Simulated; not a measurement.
# CFSiSn: results and run times by method

CFSiSn (SMILES [F][Sn][C]#[Si-]) has 4 atoms, and is taken here with a charge of −1 and with spin multiplicity 3, which need not be its ground state. A run at the r²SCAN-D4/def2-SVPD level (99 basis functions) needed 21 s, on 1 thread of an AMD EPYC (Zen 3). Every run below took under a minute.

Neighbour distances: Sn–F 2.35 Å, Sn–C 2.09 Å, Si–C 1.76 Å. Single points, computed with an electronic-structure code. Settings: unrestricted. Each one ran with 1 thread of an AMD EPYC (Zen 3).

| Method | Basis | Energy (hartree) | Wall time | Notes |
| --- | --- | --- | --- | --- |
| r²SCAN-D4 | def2-SVPD (99 functions) | −641.48019 | 21 s | no search from other starts; core potential |
| HF | STO-3G (46 functions) | −6383.95384 | 34 s |  |

No cost ratio is given, since the runs differ in settings. The highest filled level lies above zero in at least one run, where the extra charge is then held only by the finite basis. ⟨S²⟩ of the unrestricted determinant reaches 2.72, against 2.00 for a pure spin state.

The r²SCAN-D4/def2-SVPD run was launched with `dft run input.yaml --threads 1 --pin off --max-ram 2610MiB --events-out events.jsonl --progress --plain --runs-dir runs`.

Each time is the wall time of a single run on a host shared with other jobs, which makes it rough. The program was a development build of December 2026, and later builds may differ in speed. Unless noted, its times include a search for a lower state from other starts. The results hold for the settings shown, and need not be converged.
